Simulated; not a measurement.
# The cost of calculations on CH6SeSi2

CH6SeSi2 (SMILES [SiH3][SiH]1C[Se]1) has 10 atoms, and is taken here as neutral and with spin multiplicity 1. A run at the CCSD(T)/def2-TZVPP level (247 basis functions) took 3.1 min, on 4 threads of an Arm Neoverse V1. Every run below took under five minutes.

Neighbour distances include: Si–Se 2.24 Å, C–Se 2.01 Å, Si–Si 2.33 Å, Si–C 1.85 Å. Single points, run with an electronic-structure code. Each one ran with 4 threads of an Arm Neoverse V1.

| Method | Basis | Energy (hartree) | Correlation energy (hartree) | HOMO–LUMO gap (eV) | Dipole (D) | Wall time | Notes |
| --- | --- | --- | --- | --- | --- | --- | --- |
| PBE-D4 | def2-TZVPP (247 functions) | −3021.57707 | – | 3.73 | 1.58 | 3.2 s | also forces |
| r²SCAN-D4 | def2-TZVPP (247 functions) | −3022.20058 | – | 4.14 | 1.75 | 7.0 s | also forces |
| PBE0-D4 | def2-TZVPP (247 functions) | −3021.71814 | – | 5.60 | – | 4.3 s |  |
| ωB97M-V | def2-TZVPP (247 functions) | −3022.07620 | – | 9.48 | 1.85 | 16 s | also forces |
| ωB97X-V | def2-TZVPP (247 functions) | −3021.96255 | – | 9.84 | – | 10 s |  |
| B2PLYP | def2-TZVPP (247 functions) | −3021.62338 | – | – | – | 7.5 s | 20 frozen orbitals |
| MP2 | def2-QZVPP (466 functions) | −3020.18901 | −1.02070 | – | – | 29 s | 20 frozen orbitals |
| CCSD(T) | def2-TZVPP (247 functions) | −3019.86708 | −0.76547 | – | – | 3.1 min | 20 frozen orbitals |

At the same numerical settings on the same kind of machine, r²SCAN-D4/def2-TZVPP took about 2.2 times as long as PBE-D4/def2-TZVPP, and ωB97M-V/def2-TZVPP about 4.9 times. No ratio to PBE-D4/def2-TZVPP is drawn for the other higher levels, since the runs differ in settings.

The CCSD(T)/def2-TZVPP run was launched with `dft run in.yaml --threads 4 --pin off --events-out ev --progress --plain --max-ram 10444MiB`.

Times are wall-clock times, each measured once on a shared host, where other jobs can slow it. The times of the program are those of a development build of December 2026. Unless noted, its times include a search for a lower state from other starts. The results hold for the settings shown, and need not be converged.
